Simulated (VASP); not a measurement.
# How long does PBE0 take for CaTl2As2?

The system is a crystal of composition CaTl2As2. A run at the PBE0 level (5 atoms, 3×3×2 k mesh) needed 18 min in VASP, with 1 MPI rank on an AMD EPYC (Zen 5).

Cell: 5 atoms, space group P-3m1, edges of 4.506, 4.506 and 7.372 Å, angles of 90°, 90° and 120°, 25.93 Å³ per atom. Single points with forces and stress, computed with VASP 6.6.1. Settings: no spin polarisation.

| Method | Basis | k mesh | Gap (eV) | Pressure (GPa) | Largest force (eV/Å) | Wall time | Hardware |
| --- | --- | --- | --- | --- | --- | --- | --- |
| PBE | PAW (As, Ca_sv, Tl_d), 520 eV | 9×9×5 | none | 7.7 | 1.023 | 7.3 min | 1 MPI rank, Intel Xeon Platinum 8488C (Sapphire Rapids) |
| PBE0 | PAW (As, Ca_sv, Tl_d), 400 eV | 3×3×2 | none | 5.7 | 0.435 | 18 min | 1 MPI rank, AMD EPYC (Zen 5) |

No ratio is drawn from the two times, since the runs differ in hardware and settings. The time of PBE0 includes a first step with PBE, which took 17 s.

Each step of the PBE0 run was launched with `mpirun -np 1 vasp_std > vasp.out`.

Each time is the wall time of a single run on a host shared with other jobs, which makes it rough. The 3×3×2 mesh is coarse, and a denser one would cost more. The results hold for the settings shown, and need not be converged.
